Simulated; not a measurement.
# What BHLYP and ωB97X-V cost for C2H10N2Si

C2H10N2Si has 15 atoms, and is taken here with a charge of −1 and with spin multiplicity 2. A run at the ωB97X-V/aug-cc-pVTZ level (464 basis functions) needed 3.1 min, on 4 threads of an Arm Neoverse V1. Every run below took under five minutes.

Neighbour distances include: Si–C 1.89 Å, C–N 1.46 Å, Si–H 1.49 Å, N–H 1.01 to 1.02 Å. Single point with forces, run with an electronic-structure code. Settings: aug-cc-pVTZ (464 functions); unrestricted. ωB97X-V took 3.1 min on 4 threads of an Arm Neoverse V1. Result: energy −481.17798 hartree.

Another geometry was used too. Neighbour distances include: Si–C 1.85 to 1.94 Å, C–N 1.49 Å, Si–H 1.42 to 1.47 Å, N–H 0.92 to 1.06 Å. The geometry need not be a minimum. Single point, computed with an electronic-structure code. Settings: aug-cc-pVTZ (464 functions); unrestricted. BHLYP took 76 s on 4 threads of an Arm Neoverse V1. Result: energy −481.12458 hartree.

The ωB97X-V run was launched with `dft run in.yaml --threads 4 --pin off --events-out ev --progress --plain --max-ram 10444MiB`.

Times are wall-clock times, each measured once on a shared host, where other jobs can slow it. The program was a development build of December 2026, and later builds may differ in speed. Unless noted, its times include a search for a lower state from other starts. The results hold for the settings shown, and need not be converged.
